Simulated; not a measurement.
What PBEsol and r²SCAN cost for KO4Cl

The system is a crystal of composition KO4Cl. A relaxation of the atoms at the r²SCAN level (6 atoms, 6×6×6 k mesh) took 67 s, on 1 thread of an Arm Neoverse V1. Every run below took under five minutes.

Starting cell: 6 atoms, space group F-43m, edges of 5.282 Å, angles of 60°, 17.37 Å³ per atom. Relaxations of the atoms, computed with an electronic-structure code. Settings: a 6×6×6 k mesh; no spin polarisation.

Method  Basis        Gap (eV)  Wall time  Hardware                   Notes
PBEsol  PAW, 420 eV  5.34      24 s       1 thread, Arm Neoverse V2  also fields on a grid
r²SCAN  PAW, 500 eV  6.04      67 s       1 thread, Arm Neoverse V1

No cost ratio is given, since the runs differ in hardware and settings.

The r²SCAN run was launched with:
    dft run input.yaml --threads 1 --pin off --max-ram 2560MiB --backend cpu --events-out ev --progress --plain --runs-dir out

Times are wall-clock times, each measured once on a host shared with other jobs, which makes it rough. The times of the program are those of a development build of December 2026. Gaps are read on the k mesh, which can miss the band edges. The results hold for the settings shown, and need not be converged.
